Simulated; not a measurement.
The cost of calculations on InBNH3O

InBNH3O has 7 atoms, and is taken here as neutral and with spin multiplicity 1. A run at the CCSD(T)/def2-TZVP level (161 basis functions) took 76 s, on 2 threads of an Intel Xeon at 2.5 GHz (Skylake/Cascade Lake).

Neighbour distances include: In–O 2.08 Å, B–O 1.37 Å, B–N 1.42 Å, N–H 1.02 Å. Single points, computed with an electronic-structure code. Settings: core potential. Each run used 2 threads of an Intel Xeon at 2.5 GHz (Skylake/Cascade Lake).

Method   Basis                       Energy (hartree)  Correlation energy (hartree)  HOMO–LUMO gap (eV)  Dipole (D)  Wall time  Notes
PBE0     def2-TZVPD (197 functions)  −346.78446        –                             5.45                2.25        12 s       also forces
CCSD(T)  def2-TZVP (161 functions)   −346.00625        −0.84823                      –                   –           76 s       7 frozen orbitals

No cost ratio is given, since the runs differ in settings.

Another geometry was used too. Neighbour distances include: In–O 1.97 Å, B–O 1.34 Å, B–N 1.41 Å, N–H 1.00 to 1.01 Å. Single point, run with an electronic-structure code. Settings: def2-SVP (83 functions); no search from other starts; core potential. r²SCAN-D4 took 2.1 s on 2 threads of an Intel Xeon at 2.5 GHz (Skylake/Cascade Lake). Result: energy −346.75713 hartree, HOMO–LUMO gap 4.16 eV.

The CCSD(T)/def2-TZVP run was launched with:
    dft run input.yaml --threads 2 --pin off --max-ram 4350MiB --events-out events.jsonl --progress --plain --runs-dir runs

Times are wall-clock times, each measured once on a shared host, where other jobs can slow it. The program was a development build of December 2026, and later builds may differ in speed. Unless noted, its times include a search for a lower state from other starts. Results belong to these settings; their convergence is not shown here.
